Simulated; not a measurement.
# Hf4 at 5 levels of theory: results, times and hardware

Hf4 has 4 atoms, and is taken here with a charge of +1 and with spin multiplicity 2. A run at the PBE0-D4/def2-TZVP level (160 basis functions) finished in 24 s, on 4 threads of an Arm Neoverse V2, building on an earlier run. Every run below took under five minutes.

Neighbour distances: Hf–Hf 2.72 to 2.73 Å. Single points, run with an electronic-structure code. Settings: def2-TZVP (160 functions); unrestricted; no search from other starts; core potential; started from an earlier run. Hardware for each run: 4 threads of an Arm Neoverse V2.
- BLYP-D4: 16 s; energy −191.53433 hartree
- PBE-D4 (also forces): 22 s; energy −191.70660 hartree
- r²SCAN-D4: 47 s; energy −191.65445 hartree
- PBE0-D4: 24 s; energy −191.52495 hartree
- ωB97M-V: 2.2 min; energy −191.19775 hartree

No ratio to PBE-D4 is drawn for r²SCAN-D4, PBE0-D4 or ωB97M-V, since the runs differ in settings.

The PBE0-D4 run was launched with `dft run in.yaml --threads 4 --pin off --events-out ev --progress --plain --max-ram 3916MiB`.

Each time is the wall time of a single run on a shared host, where other jobs can slow it. The program was a development build of December 2026, and later builds may differ in speed. The results hold for the settings shown, and need not be converged.
